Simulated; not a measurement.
# What HF and r²SCAN cost for BGe2H4Cl

BGe2H4Cl has 8 atoms, and is taken here as neutral and with spin multiplicity 1. A run at the r²SCAN-D4/def2-SVP level (116 basis functions) finished in 2.2 s, on 2 threads of an Arm Neoverse V2. Every run below took under ten seconds.

Neighbour distances: Ge–Ge 2.43 Å, Ge–Cl 2.23 to 2.77 Å, B–Ge 1.99 Å, B–H 1.18 Å. No bond of normal length joins BGe2H2Cl, H and H, which come within 0.80 Å. Single points, run with an electronic-structure code. Each run used 2 threads of an Arm Neoverse V2.

| Method | Basis | Energy (hartree) | Wall time | Notes |
| --- | --- | --- | --- | --- |
| r²SCAN-D4 | def2-SVP (116 functions) | −4640.67030 | 2.2 s | no search from other starts |
| HF | STO-3G (54 functions) | −4584.70227 | 0.33 s |  |

No ratio is drawn from the two times, since the runs differ in settings.

The r²SCAN-D4/def2-SVP run was launched with `dft run input.yaml --threads 2 --pin off --max-ram 4350MiB --events-out events.jsonl --progress --plain --runs-dir runs`.

Each time is the wall time of a single run on a shared host, where other jobs can slow it. The times of the program are those of a development build of December 2026. Unless noted, its times include a search for a lower state from other starts. The results hold for the settings shown, and need not be converged.
